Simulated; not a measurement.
# The cost of calculations on C2H4AgAlO

C2H4AgAlO (SMILES C=C[O][AlH][Ag]) has 9 atoms, and is taken here as neutral and with spin multiplicity 1. A run at the CCSD(T)/def2-SVP level (111 basis functions) took 20 s, on 2 threads of an Arm Neoverse V2.

Neighbour distances include: Ag–Al 2.45 Å, Al–O 1.73 Å, C–O 1.34 Å, C–C 1.34 Å. Single points, run with an electronic-structure code. Settings: core potential. Each run used 2 threads of an Arm Neoverse V2.
- MP2 (def2-TZVPP, 247 functions; 8 frozen orbitals): 6.3 s; energy −542.37802 hartree, correlation energy −1.32029 hartree
- CCSD(T) (def2-SVP, 111 functions; 8 frozen orbitals): 20 s; energy −541.66351 hartree, correlation energy −0.90436 hartree

No ratio is drawn from the two times, since the runs differ in settings.

Another geometry was used too. Neighbour distances include: Ag–Al 2.52 Å, Al–O 1.67 Å, C–O 1.35 Å, C–C 1.32 Å. Single point, run with an electronic-structure code. Settings: def2-SVP (111 functions); no search from other starts; core potential. r²SCAN-D4 took 2.3 s on 2 threads of an Arm Neoverse V2. Result: energy −542.99932 hartree.

The CCSD(T)/def2-SVP run was launched with `dft run input.yaml --threads 2 --pin off --max-ram 4350MiB --events-out events.jsonl --progress --plain --runs-dir runs`.

Times are wall-clock times, each measured once on a host shared with other jobs, which makes it rough. The program was a development build of December 2026, and later builds may differ in speed. Unless noted, its times include a search for a lower state from other starts. Results belong to these settings; their convergence is not shown here.
